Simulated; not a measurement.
# The cost of calculations on SnSiNH4Cl

SnSiNH4Cl (SMILES N[SiH]=[SnH][Cl]) has 8 atoms, and is taken here as neutral and with spin multiplicity 1. A run at the r²SCAN-D4/def2-SVP level (96 basis functions) needed 4.5 s, on 1 thread of an Arm Neoverse V1. Every run below took under ten seconds.

Neighbour distances include: Sn–Cl 2.43 Å, Sn–Si 2.70 Å, Si–N 1.70 Å, Sn–H 1.92 Å. Single points, computed with an electronic-structure code. Each run used 1 thread of an Arm Neoverse V1.

| Method | Basis | Energy (hartree) | HOMO–LUMO gap (eV) | Wall time | Notes |
| --- | --- | --- | --- | --- | --- |
| r²SCAN-D4 | def2-SVP (96 functions) | −1020.89795 | 2.16 | 4.5 s | no search from other starts; core potential |
| HF | STO-3G (54 functions) | −6759.56045 | – | 0.93 s |  |

No ratio is drawn from the two times, since the runs differ in settings.

The r²SCAN-D4/def2-SVP run was launched with `dft run input.yaml --threads 1 --pin off --max-ram 2610MiB --events-out events.jsonl --progress --plain --runs-dir runs`.

Each time is the wall time of a single run on a host shared with other jobs, which makes it rough. The program was a development build of December 2026, and later builds may differ in speed. Unless noted, its times include a search for a lower state from other starts. The results hold for the settings shown, and need not be converged.
